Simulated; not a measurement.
# Timings for C2H8GeOSi: r²SCAN, CCSD(T) and more

C2H8GeOSi (SMILES C[SiH]([GeH3])C=O) has 13 atoms, and is taken here as neutral and with spin multiplicity 1. A run at the CCSD(T)/def2-SVP level (132 basis functions) finished in 56 s, on 2 threads of an Arm Neoverse N1.

Neighbour distances include: Ge–Si 2.39 Å, Si–C 1.90 to 1.95 Å, C–O 1.22 Å, Ge–H 1.55 Å. Single points, computed with an electronic-structure code. Hardware for each run: 2 threads of an Arm Neoverse N1.
- MP2 (def2-TZVPP, 295 functions; 17 frozen orbitals): 22 s; energy −2520.56251 hartree, correlation energy −0.95161 hartree
- CCSD(T) (def2-SVP, 132 functions; 17 frozen orbitals): 56 s; energy −2519.93318 hartree, correlation energy −0.86946 hartree

No ratio is drawn from the two times, since the runs differ in settings.

Another geometry was used too. Neighbour distances include: Ge–Si 2.34 Å, Si–C 1.90 to 1.92 Å, C–O 1.21 Å, Ge–H 1.49 to 1.50 Å. Single point, computed with an electronic-structure code. Settings: def2-SVP (132 functions); no search from other starts. r²SCAN-D4 took 5.4 s on 2 threads of an Arm Neoverse N1. Result: energy −2522.13330 hartree, HOMO–LUMO gap 3.34 eV.

The CCSD(T)/def2-SVP run was launched with `dft run input.yaml --threads 2 --pin off --max-ram 5220MiB --events-out events.jsonl --progress --plain --runs-dir runs`.

Times are wall-clock times, each measured once on a host shared with other jobs, which makes it rough. The times of the program are those of a development build of December 2026. Unless noted, its times include a search for a lower state from other starts. The results hold for the settings shown, and need not be converged.
